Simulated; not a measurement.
# The cost of calculations on C4H8Br2

C4H8Br2 has 14 atoms, and is taken here with a charge of +1 and with spin multiplicity 2. A run at the CCSD(T)/def2-TZVPP level (332 basis functions) took 4.8 min, on one NVIDIA H100 GPU and 2 threads of an AMD EPYC 7R13 (Zen 3). Every run below took under five minutes.

Neighbour distances: C–Br 1.95 to 1.97 Å, C–C 1.51 Å, C–H 1.09 to 1.10 Å. Single points, computed with an electronic-structure code. Settings: unrestricted. Hardware for each run: one NVIDIA H100 GPU and 2 threads of an AMD EPYC 7R13 (Zen 3).

| Method | Basis | Energy (hartree) | Correlation energy (hartree) | Wall time | Notes |
| --- | --- | --- | --- | --- | --- |
| PBE-D4 | def2-TZVPP (332 functions) | −5304.30262 | – | 25 s |  |
| r²SCAN-D4 | def2-TZVPP (332 functions) | −5305.15261 | – | 27 s |  |
| B3LYP-D4 | def2-TZVPP (332 functions) | −5305.35246 | – | 24 s |  |
| PBE0-D4 | def2-TZVPP (332 functions) | −5304.49039 | – | 18 s |  |
| ωB97M-V | def2-TZVPP (332 functions) | −5304.87617 | – | 38 s |  |
| B2PLYP | def2-TZVPP (332 functions) | −5304.34174 | – | 50 s | 22 frozen orbitals |
| MP2 | def2-QZVPP (646 functions) | −5302.68246 | −1.88754 | 80 s | 22 frozen orbitals |
| CCSD(T) | def2-TZVPP (332 functions) | −5302.00399 | −1.31520 | 4.8 min | 22 frozen orbitals |

No ratio to PBE-D4/def2-TZVPP is drawn for the higher levels, because of different settings or searches for a lower state.

The CCSD(T)/def2-TZVPP run was launched with `dft run in.yaml --threads 2 --pin off --events-out ev --progress --plain --max-ram 32768MiB --backend cuda --devices 0, --max-vram 18GiB`.

Times are wall-clock times, each measured once on a host shared with other jobs, which makes it rough. Other jobs may have used the GPU too. The times of the program are those of a development build of December 2026. Unless noted, its times include a search for a lower state from other starts. The results hold for the settings shown, and need not be converged.
